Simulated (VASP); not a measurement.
# LaSbTe: results and run times by method

The system is a crystal of composition LaSbTe. A relaxation of cell and atoms at the r²SCAN level (6 atoms, 8×8×4 k mesh) needed 59 min in VASP, with 2 MPI ranks on an Intel Xeon Platinum 8375C (Ice Lake).

Starting cell: 6 atoms, space group P4/nmm, edges of 4.410, 4.410 and 9.740 Å, angles of 90°, 31.57 Å³ per atom. Relaxations of cell and atoms, computed with VASP 6.6.1. Settings: an 8×8×4 k mesh; no spin polarisation.

| Method | Basis | Relaxed volume (Å³/atom) | Gap (eV) | Wall time | Hardware |
| --- | --- | --- | --- | --- | --- |
| LDA | PAW (La, Sb, Te), 500 eV | 29.39 | none | 16 min | 1 MPI rank, AMD EPYC (Zen 5) |
| PBEsol | PAW (La, Sb, Te), 500 eV | 30.05 | none | 25 min | 1 MPI rank, AMD EPYC (Zen 5) |
| r²SCAN | PAW (La, Sb, Te), 600 eV | 31.60 | 0.07 | 59 min | 2 MPI ranks, Intel Xeon Platinum 8375C (Ice Lake) |

No ratio to LDA is drawn for r²SCAN, since the runs differ in hardware and settings.

The r²SCAN run was launched with `mpirun -np 2 vasp_std > vasp.out`.

Each time is the wall time of a single run on a shared host, where other jobs can slow it. Gaps are read on the k mesh, which can miss the band edges. Results belong to these settings; their convergence is not shown here.
